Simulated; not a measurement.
# Ba4S4: results and run times by method

Ba4S4 has 8 atoms, and is taken here with a charge of −1 and with spin multiplicity 2. A run at the PBE0-D4/def2-TZVP level (308 basis functions) needed 2.7 min, on 4 threads of an Arm Neoverse V2. Every run below took under five minutes.

Neighbour distances: Ba–Ba 4.23 Å, Ba–S 2.96 Å. Single points, computed with an electronic-structure code. Settings: def2-TZVP (308 functions); unrestricted; no search from other starts; core potential. Each one ran with 4 threads of an Arm Neoverse V2.
- PBE-D4 (started from an earlier run): 23 s; energy −1694.77793 hartree
- r²SCAN-D4 (started from an earlier run): 2.2 min; energy −1695.31783 hartree
- PBE0-D4: 2.7 min; energy −1694.82101 hartree

No ratio to PBE-D4 is drawn for r²SCAN-D4 or PBE0-D4, because of different settings or a start from an earlier run. The highest filled level lies above zero in at least one run, where the extra charge is then held only by the finite basis.

The PBE0-D4 run was launched with `dft run in.yaml --threads 4 --pin off --events-out ev --progress --plain --max-ram 6963MiB`.

Times are wall-clock times, each measured once on a shared host, where other jobs can slow it. The times of the program are those of a development build of December 2026. Results belong to these settings; their convergence is not shown here.
